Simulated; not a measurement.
# How long does PBE0 take for PdAg3?

PdAg3 has 4 atoms, and is taken here with a charge of −1 and with spin multiplicity 3, which need not be its ground state. A run at the PBE0-D4/def2-TZVPD level (160 basis functions) finished in 10 s, on 4 threads of an Arm Neoverse V2. Every run below took under a minute.

Neighbour distances: Ag–Ag 2.68 Å, Pd–Ag 2.63 to 2.64 Å. Single points, computed with an electronic-structure code. Settings: def2-TZVPD (160 functions); unrestricted; no search from other starts; core potential. Each run used 4 threads of an Arm Neoverse V2.
- PBE-D4 (started from an earlier run): 4.1 s; energy −569.07732 hartree
- r²SCAN-D4 (started from an earlier run): 10 s; energy −569.19623 hartree
- PBE0-D4: 10 s; energy −568.96294 hartree

No ratio to PBE-D4 is drawn for r²SCAN-D4 or PBE0-D4, because of different settings or a start from an earlier run. The highest filled level lies above zero in at least one run, where the extra charge is then held only by the finite basis.

The PBE0-D4 run was launched with `dft run in.yaml --threads 4 --pin off --events-out ev --progress --plain --max-ram 3916MiB`.

Times are wall-clock times, each measured once on a host shared with other jobs, which makes it rough. The program was a development build of December 2026, and later builds may differ in speed. Results belong to these settings; their convergence is not shown here.
